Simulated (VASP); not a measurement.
The cost of calculations on Al31N32

The system is a supercell of composition Al31N32. A run at the HSE06 level (63 atoms, 1×1×1 shifted k mesh) needed 15 min in VASP, with 4 MPI ranks on an Intel Xeon 6975P-C (Granite Rapids).

Cell: 63 atoms, edges of 8.755 Å, angles of 90°, 10.65 Å³ per atom. Single points with forces, stress and populations, computed with VASP 6.6.1. Settings: plane waves to 520 eV with PAW (Al, N); a 1×1×1 shifted k mesh; spin-polarised; symmetry off; total moment held.

Method  Pressure (GPa)  Largest force (eV/Å)  Net moment (μB)  Wall time  Hardware                                          Notes
PBEsol  1.2             0.013                 1.00             10 min     1 MPI rank, Intel Xeon 6975P-C (Granite Rapids)
HSE06   −0.7            0.281                 1.00             15 min     4 MPI ranks, Intel Xeon 6975P-C (Granite Rapids)  PRECFOCK = Fast; also fields on a grid

No ratio is drawn from the two times, since the runs differ in hardware and settings. The time of HSE06 includes a first step with PBE, which took 6.8 min.

Each step of the HSE06 run was launched with:
    mpirun -np 4 vasp_std > vasp.out

Each time is the wall time of a single run on a host shared with other jobs, which makes it rough. The 1×1×1 mesh is coarse, and a denser one would cost more. Results belong to these settings; their convergence is not shown here.
